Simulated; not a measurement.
# SnSiHClF2 at 2 levels of theory: results, times and hardware

SnSiHClF2 (SMILES [F][Sn]([F])=[SiH]Cl) has 6 atoms, and is taken here as neutral and with spin multiplicity 1. A run at the r²SCAN-D4/def2-SVP level (95 basis functions) took 1.6 s, on 1 thread of an Intel Xeon 6975P-C (Granite Rapids). Every run below took under ten seconds.

Neighbour distances: Sn–Si 2.80 Å, Sn–F 2.10 to 2.15 Å, Si–Cl 2.02 Å, Si–H 1.48 Å. Single points, run with an electronic-structure code. Hardware for each run: 1 thread of an Intel Xeon 6975P-C (Granite Rapids).
- r²SCAN-D4 (def2-SVP, 95 functions; no search from other starts; core potential): 1.6 s; energy −1163.90009 hartree, HOMO–LUMO gap 2.62 eV
- HF (STO-3G, 56 functions): 0.73 s; energy −6900.07975 hartree

No cost ratio is given, since the runs differ in settings.

The r²SCAN-D4/def2-SVP run was launched with `dft run input.yaml --threads 1 --pin off --max-ram 2610MiB --events-out events.jsonl --progress --plain --runs-dir runs`.

Times are wall-clock times, each measured once on a host shared with other jobs, which makes it rough. The program was a development build of December 2026, and later builds may differ in speed. Unless noted, its times include a search for a lower state from other starts. Results belong to these settings; their convergence is not shown here.
